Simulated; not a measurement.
# Timings for BSi2H6F: BLYP and PBE0

BSi2H6F has 10 atoms, and is taken here with a charge of +1 and with spin multiplicity 2. A run at the PBE0/def2-TZVPD level (217 basis functions) took 22 s, on 1 thread of an Arm Neoverse V2. Every run below took under a minute.

Neighbour distances include: Si–Si 2.36 Å, B–Si 2.04 Å, B–F 1.33 Å, Si–H 1.49 Å. Single point, computed with an electronic-structure code. Settings: def2-TZVPD (217 functions); unrestricted. PBE0 took 22 s on 1 thread of an Arm Neoverse V2. Result: energy −706.63256 hartree.

Another geometry was used too. Neighbour distances include: Si–Si 2.35 Å, B–Si 2.03 Å, B–F 1.32 Å, Si–H 1.49 Å. Single point, computed with an electronic-structure code. Settings: def2-TZVPP (230 functions); unrestricted. BLYP-D4 took 12 s on 2 threads of an Arm Neoverse V1. Result: energy −707.00578 hartree.

The PBE0/def2-TZVPD run was launched with `dft run input.yaml --threads 1 --pin off --max-ram 2610MiB --events-out events.jsonl --progress --plain --runs-dir runs`.

Each time is the wall time of a single run on a host shared with other jobs, which makes it rough. The times of the program are those of a development build of December 2026. Unless noted, its times include a search for a lower state from other starts. The results hold for the settings shown, and need not be converged.
